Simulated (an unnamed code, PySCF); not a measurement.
Timings for NOBr: PBE, CCSD(T) and more

NOBr has 3 atoms, and is taken here with a charge of +1 and with spin multiplicity 2.

Neighbour distances: N–Br 2.12 Å, N–O 1.13 Å. Single points, computed with PySCF 2.14.0. Settings: STO-3G (28 functions); unrestricted. Hardware for each run: 1 thread of an Arm Neoverse V2.

Method   Energy (hartree)  Correlation energy (hartree)  Wall time  Notes
PBE      −2673.27162       –                             6.0 s
SVWN5    −2669.09349       –                             4.5 s
r²SCAN   −2673.87920       –                             11 s
B3LYP    −2673.79804       –                             9.0 s
M06-2X   −2673.83708       –                             15 s
PBE0     −2673.48306       –                             8.7 s
B2PLYP   −2673.34839       –                             14 s       11 frozen orbitals
MP2      −2672.02415       −0.14309                      0.86 s     11 frozen orbitals
CISD     −2672.03355       −0.15249                      1.0 s      11 frozen orbitals
CCSD(T)  −2672.05298       −0.17192                      1.2 s      11 frozen orbitals
CCSDT    −2672.05575       −0.17469                      7.5 s      11 frozen orbitals

On like hardware and at like settings, PBE0 took about 1.4 times as long as PBE, B2PLYP about 2.2 times and CCSDT about 1.2 times. No ratio to PBE is drawn for MP2, CISD or CCSD(T), because of a very short run. ⟨S²⟩ of the unrestricted determinant reaches 1.04, against 0.75 for a pure spin state. CCSDT lies 2.77 millihartree below CCSD(T). The T1 diagnostic reaches 0.064, so coupled cluster is less dependable here than usual.

Neighbour distances: N–Br 2.12 Å, N–O 1.13 Å. Single points, run with the unnamed code. Settings: unrestricted. Each one ran with 4 threads of an Arm Neoverse V1.

Method     Basis                       Energy (hartree)  Correlation energy (hartree)  Notes
PBE-D4     def2-TZVPP (110 functions)  −2703.22111       –
r²SCAN-D4  def2-TZVPP (110 functions)  −2703.64582       –
B3LYP-D4   def2-TZVPP (110 functions)  −2703.74707       –
B2PLYP     def2-TZVPP (110 functions)  −2703.25333       –                             11 frozen orbitals
MP2        def2-QZVPP (203 functions)  −2702.38743       −1.00286                      11 frozen orbitals
CCSD(T)    def2-TZVPP (110 functions)  −2702.03810       −0.70916                      11 frozen orbitals

No ratio to PBE-D4/def2-TZVPP is drawn for the higher levels, because of different settings or searches for a lower state. ⟨S²⟩ of the unrestricted determinant reaches 1.07, against 0.75 for a pure spin state.

The CCSD(T)/def2-TZVPP run was launched with:
    dft run in.yaml --threads 4 --pin off --events-out ev --progress --plain --max-ram 10444MiB

Times are wall-clock times, each measured once on a shared host, where other jobs can slow it. The results hold for the settings shown, and need not be converged.
